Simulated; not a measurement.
What PBE and HSE06 cost for W23Se47Br

The system is a supercell of composition W23Se47Br. A run at the HSE06 level (71 atoms, 1×1×1 shifted k mesh) took 2.6 min, on one NVIDIA H100 GPU and 4 threads of an AMD EPYC 7R13 (Zen 3), building on an earlier run.

Cell: 71 atoms, edges of 11.258, 11.258 and 12.826 Å, angles of 90°, 90° and 120°, 19.83 Å³ per atom. Single points with forces, run with an electronic-structure code. Settings: spin-polarised; total moment held. Each one ran with one NVIDIA H100 GPU and 4 threads of an AMD EPYC 7R13 (Zen 3).

Method  Basis                         k mesh         Gap (eV)  Largest force (eV/Å)  Net moment (μB)  Wall time  Notes
PBE     PAW (an earlier set), 420 eV  2×2×2 shifted  0.10      0.174                 1.00             43 s       started from an earlier run; also populations, field gradients and analysis of states
r²SCAN  PAW (an earlier set), 500 eV  2×2×2 shifted  0.22      0.450                 1.00             50 s
HSE06   PAW (an earlier set), 420 eV  1×1×1 shifted  –         0.583                 –                2.6 min    started from an earlier run; also populations, field gradients and analysis of states

No ratio to PBE is drawn for r²SCAN or HSE06, since the runs differ in settings. At one k point in this cell, the results of HSE06 may be off.

Times are wall-clock times, each measured once on a shared host, where other jobs can slow it. Other jobs may have used the GPU too. The program was a development build of December 2026, and later builds may differ in speed. With spin, its times can include a search for a lower state. Gaps lie between the cell's highest filled and lowest empty level on the k mesh. The results hold for the settings shown, and need not be converged.
